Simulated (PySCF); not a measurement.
# How long does PBE0 take for C3H9CeO3?

C3H9CeO3 has 16 atoms, and is taken here as neutral and with spin multiplicity 1. A run at the PBE0 level (162 basis functions) took 16 s in PySCF, on 4 threads of an Intel Xeon Platinum 8375C (Ice Lake), building on an earlier run. Every run below took under a minute.

Neighbour distances: Ce–O 2.16 Å, C–O 1.39 Å, C–H 1.12 Å. Single points with forces, run with PySCF 2.14.0. Settings: Ce lcecp-1-SVP with ECP47, O def2-SVP, C def2-SVP, H def2-SVP (162 functions); density fitting; one f electron in the core, outside the multiplicity; started from an earlier run. Hardware for each run: 4 threads of an Intel Xeon Platinum 8375C (Ice Lake).

| Method | Energy (hartree) | HOMO–LUMO gap (eV) | Dipole (D) | Wall time |
| --- | --- | --- | --- | --- |
| TPSS | −377.59434 | 3.53 | 2.81 | 29 s |
| r²SCAN | −377.34676 | 3.99 | 2.91 | 29 s |
| PBE0 | −377.13235 | 5.35 | 2.97 | 16 s |
| ωB97X | −377.43518 | 9.42 | 3.17 | 28 s |

No ratio to TPSS is drawn for PBE0 or ωB97X, because of a start from an earlier run.

The PBE0 run was launched with `OMP_NUM_THREADS=4 python run.py`.

Times are wall-clock times, each measured once on a host shared with other jobs, which makes it rough. Results belong to these settings; their convergence is not shown here.
